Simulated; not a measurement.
What HF and r²SCAN cost for C2H3BZn

C2H3BZn has 7 atoms, and is taken here as neutral and with spin multiplicity 1. A run at the r²SCAN-D4/def2-SVP level (88 basis functions) finished in 3.0 s, on 2 threads of an Arm Neoverse N1. Every run below took under ten seconds.

Neighbour distances: Zn–B 2.00 Å, C–C 1.22 Å, B–C 1.48 Å, C–H 1.05 Å. No bond of normal length joins C2HBZn, H and H, which come within 0.82 Å. Single points, run with an electronic-structure code. Each run used 2 threads of an Arm Neoverse N1.

Method     Basis                    Energy (hartree)  Wall time  Notes
r²SCAN-D4  def2-SVP (88 functions)  −1881.61575       3.0 s      no search from other starts
HF         STO-3G (36 functions)    −1857.88974       2.2 s

No ratio is drawn from the two times, since the runs differ in settings.

The r²SCAN-D4/def2-SVP run was launched with:
    dft run input.yaml --threads 2 --pin off --max-ram 4350MiB --events-out events.jsonl --progress --plain --runs-dir runs

Times are wall-clock times, each measured once on a host shared with other jobs, which makes it rough. The program was a development build of December 2026, and later builds may differ in speed. Unless noted, its times include a search for a lower state from other starts. The results hold for the settings shown, and need not be converged.
